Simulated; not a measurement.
# How long does CCSD(T) take for Si6O?

Si6O has 7 atoms, and is taken here with a charge of +1 and with spin multiplicity 2. A run at the CCSD(T)/def2-SVP level (122 basis functions) finished in 21 s, on 4 threads of an Arm Neoverse V2, building on an earlier run. Every run below took under a minute.

Neighbour distances: Si–Si 2.27 to 2.55 Å, Si–O 1.67 to 1.69 Å. Single points, computed with an electronic-structure code. Settings: unrestricted; no search from other starts. Each one ran with 4 threads of an Arm Neoverse V2.

| Method | Basis | Energy (hartree) | Correlation energy (hartree) | Wall time | Notes |
| --- | --- | --- | --- | --- | --- |
| PBE-D4 | def2-TZVP (253 functions) | −1811.05996 | – | 7.5 s | started from an earlier run; also forces |
| r²SCAN-D4 | def2-TZVP (253 functions) | −1811.77893 | – | 19 s | started from an earlier run |
| HF | STO-3G (59 functions) | −1787.20624 | – | 0.60 s |  |
| HSE06-D4 | def2-TZVP (253 functions) | −1811.14012 | – | 16 s | started from an earlier run |
| PBE0-D4 | def2-TZVP (253 functions) | −1811.17957 | – | 19 s | started from an earlier run |
| ωB97M-V | def2-TZVP (253 functions) | −1811.84216 | – | 55 s | started from an earlier run |
| MP2 | def2-TZVP (253 functions) | −1809.02107 | −0.80055 | 13 s | 31 frozen orbitals; started from an earlier run |
| CCSD(T) | def2-SVP (122 functions) | −1808.27624 | −0.76051 | 21 s | 31 frozen orbitals; started from an earlier run |

No ratio to PBE-D4/def2-TZVP is drawn for the higher levels, since the runs differ in settings. ⟨S²⟩ of the unrestricted determinant reaches 1.49, against 0.75 for a pure spin state. The T1 diagnostic reaches 0.056, so coupled cluster is less dependable here than usual.

The CCSD(T)/def2-SVP run was launched with `dft run in.yaml --threads 4 --pin off --events-out ev --progress --plain --max-ram 4787MiB`.

Times are wall-clock times, each measured once on a shared host, where other jobs can slow it. The times of the program are those of a development build of December 2026. Results belong to these settings; their convergence is not shown here.
